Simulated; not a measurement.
# How long does PBE0 take for C2HgN2?

C2HgN2 has 5 atoms, and is taken here as neutral and with spin multiplicity 3, which need not be its ground state. A run at the PBE0-D4/def2-TZVP level (167 basis functions) took 53 s, on 4 threads of an Intel Xeon Platinum 8259CL (Cascade Lake).

Neighbour distances: Hg–C 2.03 Å, C–N 1.16 Å. Single points, computed with an electronic-structure code. Settings: def2-TZVP (167 functions); unrestricted; no search from other starts; core potential. Each run used 4 threads of an Intel Xeon Platinum 8259CL (Cascade Lake).

| Method | Energy (hartree) | Wall time | Notes |
| --- | --- | --- | --- |
| PBE-D4 | −338.85256 | 28 s | started from an earlier run |
| r²SCAN-D4 | −338.99126 | 19 s | started from an earlier run |
| PBE0-D4 | −338.79998 | 53 s |  |

No ratio to PBE-D4 is drawn for r²SCAN-D4 or PBE0-D4, because of different settings or a start from an earlier run.

The PBE0-D4 run was launched with `dft run in.yaml --threads 4 --pin off --events-out ev --progress --plain --max-ram 3916MiB`.

Each time is the wall time of a single run on a host shared with other jobs, which makes it rough. The times of the program are those of a development build of December 2026. Results belong to these settings; their convergence is not shown here.
